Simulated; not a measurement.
# C5H11BN2: results and run times by method

C5H11BN2 has 19 atoms, and is taken here as neutral and with spin multiplicity 3, which need not be its ground state. A run at the PBE0-D4/def2-TZVP level (314 basis functions) took 26 s, on 4 threads of an Intel Xeon at 2.5 GHz. Every run below took under a minute.

Neighbour distances include: C–N 1.32 Å, B–N 1.59 Å, C–C 1.41 Å, B–C 1.63 Å. Single points, computed with an electronic-structure code. Settings: def2-TZVP (314 functions); unrestricted; no search from other starts. Each one ran with 4 threads of an Intel Xeon at 2.5 GHz.

| Method | Energy (hartree) | Wall time | Notes |
| --- | --- | --- | --- |
| PBE-D4 | −331.18346 | 13 s | started from an earlier run |
| r²SCAN-D4 | −331.41525 | 22 s | started from an earlier run |
| PBE0-D4 | −331.21414 | 26 s |  |

No ratio to PBE-D4 is drawn for r²SCAN-D4 or PBE0-D4, because of different settings or a start from an earlier run.

The PBE0-D4 run was launched with `dft run in.yaml --threads 4 --pin off --events-out ev --progress --plain --max-ram 4787MiB`.

Times are wall-clock times, each measured once on a shared host, where other jobs can slow it. The program was a development build of December 2026, and later builds may differ in speed. Results belong to these settings; their convergence is not shown here.
